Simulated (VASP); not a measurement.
Timings for Zr3AlN3: PBE and r²SCAN

The system is a crystal of composition Zr3AlN3. A run at the r²SCAN level (7 atoms, 12×12×4 k mesh) took 33 min in VASP, with 1 MPI rank on an Intel Xeon Platinum 8481C (Sapphire Rapids).

Cell: 7 atoms, space group P3m1, edges of 3.175, 3.175 and 10.466 Å, angles of 90°, 90° and 120°, 13.05 Å³ per atom. Single points with forces and stress, run with VASP 6.6.1. Settings: a 12×12×4 k mesh; no spin polarisation.

Method  Basis                       Gap (eV)  Pressure (GPa)  Largest force (eV/Å)  Wall time  Hardware
PBE     PAW (Al, N, Zr_sv), 600 eV  none      0.1             0.025                 4.2 min    1 MPI rank, AMD EPYC (Zen 5)
r²SCAN  PAW (Al, N, Zr_sv), 660 eV  none      −1.4            0.200                 33 min     1 MPI rank, Intel Xeon Platinum 8481C (Sapphire Rapids)

No cost ratio is given, since the runs differ in hardware and settings. The time of r²SCAN includes a first step with PBE, which took 8.9 min.

Each step of the r²SCAN run was launched with:
    mpirun -np 1 vasp_std > vasp.out

Each time is the wall time of a single run on a shared host, where other jobs can slow it. Results belong to these settings; their convergence is not shown here.
